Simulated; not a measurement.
BN2H7S at 2 levels of theory: results, times and hardware

BN2H7S has 11 atoms, and is taken here as neutral and with spin multiplicity 1. A geometry optimisation at the B3LYP/6-31G* level (78 basis functions) took 1.8 min, on 1 thread of an Arm Neoverse V1. Every run below took under five minutes.

Neighbour distances at the start include: B–S 1.88 Å, B–N 1.41 to 1.42 Å, S–H 1.35 Å, N–H 1.01 Å. No bond of normal length joins BN2H5S and H2, which come within 2.40 Å. Geometry optimisation, run with an electronic-structure code. Settings: 6-31G* (78 functions). B3LYP took 1.8 min on 1 thread of an Arm Neoverse V1. Result: energy −536.83493 hartree, dipole 2.98 D.

Neighbour distances at the start include: B–S 1.88 Å, B–N 1.42 Å, S–H 1.36 Å, N–H 1.01 to 1.02 Å. No bond of normal length joins BN2H5S and H2, which come within 2.40 Å. Geometry optimisation, computed with an electronic-structure code. Settings: 6-31G* (78 functions). PBE took 99 s on 1 thread of an Arm Neoverse V2. Result: energy −536.44769 hartree, dipole 2.99 D.

The B3LYP run was launched with:
    dft run input.yaml --threads 1 --pin off --max-ram 2048MiB --backend cpu --events-out ev --progress --plain --runs-dir out

Each time is the wall time of a single run on a shared host, where other jobs can slow it. The times of the program are those of a development build of December 2026. Unless noted, its times include a search for a lower state from other starts. Results belong to these settings; their convergence is not shown here.
